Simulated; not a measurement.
# The cost of calculations on C4H6BrF3

C4H6BrF3 (SMILES CC(CBr)C(F)(F)F) has 14 atoms, and is taken here as neutral and with spin multiplicity 1. A run at the CCSD(T)/def2-SVP level (160 basis functions) needed 2.6 min, on 2 threads of an Intel Xeon at 2.7 GHz. Every run below took under five minutes.

Neighbour distances: C–Br 1.97 Å, C–F 1.34 to 1.35 Å, C–C 1.53 Å, C–H 1.10 Å. Single points, computed with an electronic-structure code. Hardware for each run: 2 threads of an Intel Xeon at 2.7 GHz.
- MP2 (def2-TZVPP, 349 functions; 16 frozen orbitals): 36 s; energy −3027.60984 hartree, correlation energy −1.69744 hartree
- CCSD(T) (def2-SVP, 160 functions; 16 frozen orbitals): 2.6 min; energy −3026.47149 hartree, correlation energy −1.41998 hartree

No ratio is drawn from the two times, since the runs differ in settings.

Another geometry was used too. Neighbour distances: C–Br 1.95 Å, C–F 1.33 to 1.35 Å, C–C 1.53 Å, C–H 1.09 to 1.10 Å. Single point, computed with an electronic-structure code. Settings: def2-SVP (160 functions); no search from other starts. r²SCAN-D4 took 5.4 s on 2 threads of an Intel Xeon at 2.7 GHz. Result: energy −3028.86583 hartree, HOMO–LUMO gap 6.19 eV.

The CCSD(T)/def2-SVP run was launched with `dft run input.yaml --threads 2 --pin off --max-ram 5220MiB --events-out events.jsonl --progress --plain --runs-dir runs`.

Times are wall-clock times, each measured once on a shared host, where other jobs can slow it. The times of the program are those of a development build of December 2026. Unless noted, its times include a search for a lower state from other starts. The results hold for the settings shown, and need not be converged.
